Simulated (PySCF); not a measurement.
# C4H10KO at 3 levels of theory: results, times and hardware

C4H10KO has 16 atoms, and is taken here with a charge of +1 and with spin multiplicity 1. A run at the PBE0-D3(BJ)/def2-TZVP level (248 basis functions) took 18 s in PySCF, on 1 thread of an Arm Neoverse V2.

Neighbour distances include: K–O 2.55 Å, K–C 3.33 Å, C–O 1.45 Å, C–C 1.52 Å. Single points, computed with PySCF 2.14.0 (with in-house routines). Settings: def2-TZVP (248 functions); density fitting. Each one ran with 1 thread of an Arm Neoverse V2.

| Method | Energy (hartree) | HOMO–LUMO gap (eV) | Wall time |
| --- | --- | --- | --- |
| LDA | −829.77785 | 5.49 | 26 s |
| OPBE | −833.43560 | 5.17 | 30 s |
| PBE0-D3(BJ) | −833.11098 | 7.49 | 18 s |

With matching settings and hardware, PBE0-D3(BJ) took about 0.68 times as long as LDA. A ratio under one can come from fewer iterations or a quieter host.

Times are wall-clock times, each measured once on a shared host, where other jobs can slow it. Results belong to these settings; their convergence is not shown here.
